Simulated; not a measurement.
SiNH3O at 2 levels of theory: results, times and hardware

SiNH3O (SMILES [NH][SiH2][O-]) has 6 atoms, and is taken here with a charge of −1 and with spin multiplicity 2. A run at the r²SCAN-D4/def2-SVPD level (91 basis functions) took 1.9 s, on 2 threads of an Arm Neoverse V2.

Neighbour distances: Si–O 1.55 Å, Si–N 1.73 Å, Si–H 1.51 Å, N–H 1.01 Å. Single points, computed with an electronic-structure code. Settings: unrestricted. Hardware for each run: 2 threads of an Arm Neoverse V2.

Method     Basis                     Energy (hartree)  Wall time  Notes
r²SCAN-D4  def2-SVPD (91 functions)  −421.01187        1.9 s      no search from other starts
HF         STO-3G (22 functions)     −414.66783        0.12 s

No ratio is drawn from the two times, since the runs differ in settings.

The r²SCAN-D4/def2-SVPD run was launched with:
    dft run input.yaml --threads 2 --pin off --max-ram 4350MiB --events-out events.jsonl --progress --plain --runs-dir runs

Each time is the wall time of a single run on a shared host, where other jobs can slow it. The times of the program are those of a development build of December 2026. Unless noted, its times include a search for a lower state from other starts. The results hold for the settings shown, and need not be converged.
